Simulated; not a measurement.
# Ga35N35O: results and run times by method

The system is a supercell of composition Ga35N35O. A run at the HSE06 level (71 atoms, 1×1×1 shifted k mesh) finished in 73 s, on one NVIDIA H100 GPU and 4 threads of an AMD EPYC 7R13 (Zen 3), building on an earlier run. Every run below took under five minutes.

Cell: 71 atoms, edges of 9.656, 9.656 and 10.487 Å, angles of 90°, 90° and 120°, 11.93 Å³ per atom. Single points with forces, run with an electronic-structure code. Settings: spin-polarised; total moment held. Each run used one NVIDIA H100 GPU and 4 threads of an AMD EPYC 7R13 (Zen 3).
- PBE (plane waves to 420 eV with PAW (an earlier set); 2×2×2 shifted mesh; started from an earlier run; also populations, field gradients and analysis of states): 19 s; gap 0.38 eV, largest force 0.070 eV/Å, net moment 2.00 μB
- r²SCAN (plane waves to 500 eV with PAW (an earlier set); 2×2×2 shifted mesh): 9.3 s; gap 0.53 eV, largest force 0.280 eV/Å, net moment 2.00 μB
- HSE06 (plane waves to 420 eV with PAW (an earlier set); 1×1×1 shifted mesh; started from an earlier run; also populations, field gradients and analysis of states): 73 s; gap 1.07 eV, largest force 0.357 eV/Å, net moment 2.00 μB

No ratio to PBE is drawn for r²SCAN or HSE06, since the runs differ in settings. At one k point in this cell, the results of HSE06 may be off.

Each time is the wall time of a single run on a shared host, where other jobs can slow it. Other jobs may have used the GPU too. The program was a development build of December 2026, and later builds may differ in speed. With spin, its times can include a search for a lower state. Gaps lie between the cell's highest filled and lowest empty level on the k mesh. The 1×1×1 mesh is coarse, and a denser one would cost more. Results belong to these settings; their convergence is not shown here.
